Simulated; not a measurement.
# The cost of calculations on C4H6O2

C4H6O2 (SMILES C=C(C)OC=O) has 12 atoms, and is taken here as neutral and with spin multiplicity 1. A run at the CCSD(T)/def2-SVP level (114 basis functions) needed 11 s, on 4 threads of an Arm Neoverse V1. Every run below took under a minute.

Neighbour distances: C–O 1.21 to 1.41 Å, C–C 1.34 to 1.50 Å, C–H 1.10 to 1.12 Å. Single points, computed with an electronic-structure code. Each run used 4 threads of an Arm Neoverse V1.
- MP2 (def2-TZVPP, 270 functions; 6 frozen orbitals): 5.4 s; energy −305.90698 hartree, correlation energy −1.11636 hartree
- CCSD(T) (def2-SVP, 114 functions; 6 frozen orbitals): 11 s; energy −305.41343 hartree, correlation energy −0.97751 hartree

No cost ratio is given, since the runs differ in settings.

Another geometry was used too. Neighbour distances: C–O 1.19 to 1.40 Å, C–C 1.32 to 1.49 Å, C–H 1.07 to 1.10 Å. Single point, computed with an electronic-structure code. Settings: def2-SVP (114 functions); no search from other starts. r²SCAN-D4 took 1.4 s on 4 threads of an Arm Neoverse V1. Result: energy −306.06450 hartree.

The CCSD(T)/def2-SVP run was launched with `dft run input.yaml --threads 4 --pin off --max-ram 8700MiB --events-out events.jsonl --progress --plain --runs-dir runs`.

Times are wall-clock times, each measured once on a host shared with other jobs, which makes it rough. The program was a development build of December 2026, and later builds may differ in speed. Unless noted, its times include a search for a lower state from other starts. Results belong to these settings; their convergence is not shown here.
